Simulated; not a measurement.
# How long does full CI take for CSc?

CSc has 2 atoms, and is taken here with a charge of +1 and with spin multiplicity 1. A run at the full CI/def2-SVP level (45 basis functions) finished in 2.6 min, on 1 thread of an Arm Neoverse V1.

Neighbour distances: Sc–C 1.71 Å. The geometry need not be a minimum. Single points, run with an electronic-structure code. Hardware for each run: 1 thread of an Arm Neoverse V1.

| Method | Basis | Energy (hartree) | Correlation energy (hartree) | Wall time | Notes |
| --- | --- | --- | --- | --- | --- |
| PBE | def2-SVP (45 functions) | −797.93568 | – | 20 s | unrestricted |
| revPBE | def2-SVP (45 functions) | −798.10531 | – | 20 s | unrestricted |
| r²SCAN | def2-SVP (45 functions) | −798.15368 | – | 38 s | unrestricted; also forces |
| HF | def2-SVP (45 functions) | −797.05665 | – | 7.0 s | unrestricted |
| B3LYP | def2-SVP (45 functions) | −798.21520 | – | 13 s | unrestricted |
| HSE06 | def2-SVP (45 functions) | −797.95263 | – | 17 s | unrestricted |
| r²SCANh | def2-SVP (45 functions) | −798.14302 | – | 31 s | unrestricted |
| B2PLYP | def2-SVP (45 functions) | −797.92627 | – | 95 s | 10 frozen orbitals; unrestricted |
| RPA@PBE | def2-SVP (45 functions) | −797.30113 | −0.27668 | 23 s | 10 frozen orbitals; unrestricted |
| SC-NEVPT2(2,2) | def2-SVP (45 functions) | −797.18703 | – | 3.8 s | frozen core |
| CCSD(T) | def2-SVP (45 functions) | −797.22246 | −0.19833 | 2.6 s | 10 frozen orbitals; also forces |
| CCSD(T) | cc-pVTZ (98 functions) | −797.40771 | −0.22635 | 12 s | 10 frozen orbitals |
| CCSDT(Q) | def2-SVP (45 functions) | −797.22475 | −0.20061 | 4.8 s | 10 frozen orbitals |
| full CI | def2-SVP (45 functions) | −797.22459 | – | 2.6 min | 10 frozen orbitals |

On like hardware and at like settings, CCSDT(Q)/def2-SVP took about 1.3 times as long as SC-NEVPT2(2,2)/def2-SVP, and full CI/def2-SVP about 40 times. No ratio to SC-NEVPT2(2,2)/def2-SVP is drawn for CCSD(T)/def2-SVP or CCSD(T)/cc-pVTZ, since the runs differ in settings. ⟨S²⟩ of the unrestricted determinant reaches 1.36, against 0.00 for a pure spin state. CCSDT(Q)/def2-SVP lies 2.29 millihartree below CCSD(T)/def2-SVP.

The full CI/def2-SVP run was launched with `dft run in.yaml --threads 1 --pin off --events-out ev --progress --plain --max-ram 2393MiB`.

Each time is the wall time of a single run on a host shared with other jobs, which makes it rough. The times of the program are those of a development build of December 2026. Unless noted, its times include a search for a lower state from other starts. Results belong to these settings; their convergence is not shown here.
